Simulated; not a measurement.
# How long does B3LYP take for C2H7ClSSi?

C2H7ClSSi has 12 atoms, and is taken here with a charge of +1 and with spin multiplicity 2. A run at the B3LYP/ANO-RCC-VTZP level (260 basis functions) took 29 s, on 4 threads of an Arm Neoverse V1.

Neighbour distances include: Si–Cl 2.07 Å, Si–S 2.11 Å, C–S 1.82 Å, Si–C 1.85 Å. Single point, run with an electronic-structure code. Settings: ANO-RCC-VTZP (260 functions); unrestricted. B3LYP took 29 s on 4 threads of an Arm Neoverse V1. Result: energy −1231.36473 hartree.

Another geometry was used too. Neighbour distances include: Si–Cl 2.05 Å, Si–S 2.11 Å, C–S 1.78 Å, Si–C 1.86 Å. The geometry need not be a minimum. Single point, computed with an electronic-structure code. Settings: STO-3G (44 functions); restricted open-shell. LDA took 1.9 s on 4 threads of an Arm Neoverse V1. Result: energy −1209.52365 hartree.

The B3LYP/ANO-RCC-VTZP run was launched with `dft run in.yaml --threads 4 --pin off --events-out ev --progress --plain --max-ram 10444MiB`.

Times are wall-clock times, each measured once on a shared host, where other jobs can slow it. The times of the program are those of a development build of December 2026. Unless noted, its times include a search for a lower state from other starts. The results hold for the settings shown, and need not be converged.
